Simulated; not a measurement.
# How long does CCSD(T) take for Si2H3F?

Si2H3F (SMILES F[SiH2][SiH]) has 6 atoms, and is taken here as neutral and with spin multiplicity 1. A run at the CCSD(T)/def2-TZVPP level (157 basis functions) took 9.6 s, on 2 threads of an Intel Xeon Platinum 8375C (Ice Lake).

Neighbour distances: Si–Si 2.28 Å, Si–F 1.63 Å, Si–H 1.47 to 1.50 Å. Single points, computed with an electronic-structure code. Hardware for each run: 2 threads of an Intel Xeon Platinum 8375C (Ice Lake).
- r²SCAN-D4 (def2-SVP, 65 functions; no search from other starts): 0.71 s; energy −680.22612 hartree, HOMO–LUMO gap 1.54 eV
- HF (STO-3G, 26 functions): 0.10 s; energy −670.91182 hartree

No ratio is drawn from the two times, since the runs differ in settings.

Another geometry was used too. Neighbour distances: Si–Si 2.36 Å, Si–F 1.61 Å, Si–H 1.49 to 1.53 Å. Single point, computed with an electronic-structure code. Settings: def2-TZVPP (157 functions). CCSD(T) (11 frozen orbitals) took 9.6 s on 2 threads of an Intel Xeon Platinum 8375C (Ice Lake). Result: energy −679.63361 hartree, correlation energy −0.52788 hartree.

The CCSD(T)/def2-TZVPP run was launched with `dft run input.yaml --threads 2 --pin off --max-ram 4350MiB --events-out events.jsonl --progress --plain --runs-dir runs`.

Times are wall-clock times, each measured once on a host shared with other jobs, which makes it rough. The program was a development build of December 2026, and later builds may differ in speed. Unless noted, its times include a search for a lower state from other starts. Results belong to these settings; their convergence is not shown here.
